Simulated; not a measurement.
# Timings for CH8Ge2OSi: CAM-B3LYP and RPA@PBE0

CH8Ge2OSi (SMILES [SiH3][GeH]1[CH2][O][GeH2]1) has 13 atoms, and is taken here as neutral and with spin multiplicity 1. A run at the RPA@PBE0/aug-cc-pVTZ level (444 basis functions) needed 32 s, on 4 threads of an Arm Neoverse V2. Every run below took under five minutes.

Neighbour distances include: Ge–Ge 2.45 Å, Ge–Si 2.38 Å, Ge–O 1.82 Å, Ge–C 2.03 Å. Single points, run with an electronic-structure code.
- CAM-B3LYP (pcseg-3, 584 functions; also forces): 68 s on 4 threads of an Intel Xeon Platinum 8259CL (Cascade Lake); energy −4562.00674 hartree, HOMO–LUMO gap 8.35 eV, dipole 2.60 D
- RPA@PBE0 (aug-cc-pVTZ, 444 functions; 25 frozen orbitals): 32 s on 4 threads of an Arm Neoverse V2; energy −4558.59660 hartree, correlation energy −1.47639 hartree

No ratio is drawn from the two times, since the runs differ in hardware and settings.

The RPA@PBE0/aug-cc-pVTZ run was launched with `dft run input.yaml --threads 4 --pin off --max-ram 10800MiB --backend cpu --events-out ev --progress --plain --runs-dir out`.

Times are wall-clock times, each measured once on a host shared with other jobs, which makes it rough. The times of the program are those of a development build of December 2026. Unless noted, its times include a search for a lower state from other starts. The results hold for the settings shown, and need not be converged.
